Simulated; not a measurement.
# What PBE and PBE0 cost for In11P11H28

In11P11H28 has 50 atoms, and is taken here as neutral and with spin multiplicity 1. A run at the PBE0-D4/def2-SVP level (624 basis functions) needed 8.0 s, on one NVIDIA H100 GPU and 4 threads of an AMD EPYC 7R13 (Zen 3), building on an earlier run.

Neighbour distances: In–P 2.53 to 2.67 Å, In–H 1.73 to 1.75 Å, P–H 1.43 Å. Single points, computed with an electronic-structure code. Settings: def2-SVP (624 functions); no search from other starts; density fitting; core potential; started from an earlier run. Each one ran with one NVIDIA H100 GPU and 4 threads of an AMD EPYC 7R13 (Zen 3).

| Method | Energy (hartree) | HOMO–LUMO gap (eV) | Dipole (D) | Wall time | Notes |
| --- | --- | --- | --- | --- | --- |
| PBE-D4 | −5860.74124 | 3.50 | 4.89 | 7.0 s | also forces |
| r²SCAN-D4 | −5862.97787 | 3.91 | 5.08 | 12 s | also forces |
| PBE0-D4 | −5861.12353 | 5.15 | – | 8.0 s |  |

No ratio to PBE-D4 is drawn for r²SCAN-D4 or PBE0-D4, because of different settings or a start from an earlier run.

The PBE0-D4 run was launched with `dft run in.yaml --threads 4 --pin off --events-out ev --progress --plain --max-ram 66560MiB --backend cuda --devices 0, --max-vram 37GiB`.

Times are wall-clock times, each measured once on a shared host, where other jobs can slow it. Other jobs may have used the GPU too. The times of the program are those of a development build of December 2026. Results belong to these settings; their convergence is not shown here.
